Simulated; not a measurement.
What PBE and CCSD(T) cost for CH9NSi2

CH9NSi2 has 13 atoms, and is taken here as neutral and with spin multiplicity 1. A run at the CCSD(T)/def2-TZVPP level (272 basis functions) took 3.0 min, on 4 threads of an Intel Xeon at 2.5 GHz. Every run below took under five minutes.

Neighbour distances include: Si–N 1.70 Å, C–N 1.45 Å, Si–H 1.48 to 1.53 Å, N–H 1.01 Å. No bond of normal length joins CH5NSi and SiH4, which come within 2.35 Å. The geometry need not be a minimum. Single points, run with an electronic-structure code. Each run used 4 threads of an Intel Xeon at 2.5 GHz.

Method     Basis                       Energy (hartree)  Correlation energy (hartree)  HOMO–LUMO gap (eV)  Wall time  Notes
BLYP-D4    def2-TZVPP (272 functions)  −677.23287        –                             –                   5.5 s
PBE-D4     def2-TZVPP (272 functions)  −676.83732        –                             –                   5.5 s
B97M-V     def2-TZVPP (272 functions)  −677.11046        –                             –                   15 s
r²SCAN-D4  def2-TZVPP (272 functions)  −677.14943        –                             –                   8.1 s
HF         STO-3G (37 functions)       −667.52713        –                             –                   0.26 s
B3LYP-D4   def2-TZVPP (272 functions)  −677.33896        –                             –                   7.0 s
PBE0-D4    def2-TZVPP (272 functions)  −676.90647        –                             4.83                7.5 s
ωB97M-V    def2-TZVPP (272 functions)  −677.16172        –                             –                   15 s
PBE-QIDH   def2-TZVPP (272 functions)  −676.71430        –                             –                   14 s       12 frozen orbitals
MP2        def2-QZVPP (524 functions)  −676.15077        −0.68931                      –                   55 s       12 frozen orbitals
RPA@PBE    def2-TZVPP (272 functions)  −676.55727        −1.17437                      –                   12 s       12 frozen orbitals
CCSD(T)    def2-TZVPP (272 functions)  −676.17542        −0.73686                      –                   3.0 min    12 frozen orbitals

On like hardware and at like settings, PBE-QIDH/def2-TZVPP took about 2.5 times as long as PBE-D4/def2-TZVPP, RPA@PBE/def2-TZVPP about 2.2 times and CCSD(T)/def2-TZVPP about 33 times. No ratio to PBE-D4/def2-TZVPP is drawn for MP2/def2-QZVPP, since the runs differ in settings.

The CCSD(T)/def2-TZVPP run was launched with:
    dft run in.yaml --threads 4 --pin off --events-out ev --progress --plain --max-ram 9574MiB

Each time is the wall time of a single run on a shared host, where other jobs can slow it. The times of the program are those of a development build of December 2026. Unless noted, its times include a search for a lower state from other starts. Results belong to these settings; their convergence is not shown here.
